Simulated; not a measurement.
# What PBE and HSE06 cost for CsPbBr3

The system is a crystal of composition CsPbBr3. A run at the HSE06 level (5 atoms, 3×3×3 k mesh) took 12 min, on 1 thread of an Arm Neoverse V2.

Cell: 5 atoms, space group R3m, edges of 6.005 Å, angles of 90°, 43.31 Å³ per atom. Single points, run with an electronic-structure code. Settings: no spin polarisation. Each one ran with 1 thread of an Arm Neoverse V2.

| Method | Basis | k mesh | Gap (eV) | Pressure (GPa) | Largest force (eV/Å) | Wall time | Notes |
| --- | --- | --- | --- | --- | --- | --- | --- |
| PBE | PAW, 420 eV | 6×6×6 | 1.79 | – | – | 28 s | started from an earlier run; also analysis of states |
| r²SCAN | PAW, 500 eV | 6×6×6 | 2.17 | −0.6 | 0.002 | 32 s | also forces and stress |
| HSE06 | PAW, 420 eV | 3×3×3 | 4.65 | −0.6 | 0.012 | 12 min | also forces, stress, bands on a path, DOS, populations and fields on a grid |

No ratio to PBE is drawn for r²SCAN or HSE06, since the runs differ in settings.

The HSE06 run was launched with `dft run input.yaml --threads 1 --pin off --max-ram 2560MiB --backend cpu --events-out ev --progress --plain --runs-dir out`.

Each time is the wall time of a single run on a shared host, where other jobs can slow it. The program was a development build of December 2026, and later builds may differ in speed. Gaps are read on the k mesh, which can miss the band edges. Results belong to these settings; their convergence is not shown here.
